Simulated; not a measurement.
# Cd2Se5: results and run times by method

The system is a crystal of composition Cd2Se5. A run at the r²SCAN level (7 atoms, 12×12×4 k mesh) took 2.9 min, on 1 thread of an Arm Neoverse N1. Every run below took under five minutes.

Cell: 7 atoms, space group P-3m1, edges of 4.219, 4.219 and 13.073 Å, angles of 90°, 90° and 120°, 28.79 Å³ per atom. Single points with forces and stress, run with an electronic-structure code. Settings: no spin polarisation. Hardware for each run: 1 thread of an Arm Neoverse N1.
- PBE (plane waves to 420 eV with PAW; 6×6×2 mesh): 15 s; no gap, pressure 0.0 GPa, largest force 0.038 eV/Å
- r²SCAN (plane waves to 500 eV with PAW; 12×12×4 mesh): 2.9 min; no gap, pressure −1.3 GPa, largest force 0.222 eV/Å

No cost ratio is given, since the runs differ in settings.

The r²SCAN run was launched with `dft run input.yaml --threads 1 --pin off --max-ram 2560MiB --backend cpu --events-out ev --progress --plain --runs-dir out`.

Times are wall-clock times, each measured once on a host shared with other jobs, which makes it rough. The times of the program are those of a development build of December 2026. The results hold for the settings shown, and need not be converged.
